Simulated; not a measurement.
# What HF and r²SCAN cost for SiPH2O

SiPH2O (SMILES O=P[SiH2]) has 5 atoms, and is taken here as neutral and with spin multiplicity 2. A run at the r²SCAN-D4/def2-SVP level (60 basis functions) finished in 1.7 s, on 2 threads of an Intel Xeon at 2.7 GHz. Every run below took under ten seconds.

Neighbour distances: Si–P 2.20 Å, P–O 1.48 Å, Si–H 1.46 to 1.47 Å. Single points, computed with an electronic-structure code. Settings: unrestricted. Each run used 2 threads of an Intel Xeon at 2.7 GHz.
- r²SCAN-D4 (def2-SVP, 60 functions; no search from other starts): 1.7 s; energy −706.84970 hartree
- HF (STO-3G, 25 functions): 0.57 s; energy −697.41083 hartree

No cost ratio is given, since the runs differ in settings. ⟨S²⟩ of the unrestricted determinant reaches 1.23, against 0.75 for a pure spin state.

The r²SCAN-D4/def2-SVP run was launched with `dft run input.yaml --threads 2 --pin off --max-ram 4350MiB --events-out events.jsonl --progress --plain --runs-dir runs`.

Times are wall-clock times, each measured once on a shared host, where other jobs can slow it. The program was a development build of December 2026, and later builds may differ in speed. Unless noted, its times include a search for a lower state from other starts. The results hold for the settings shown, and need not be converged.
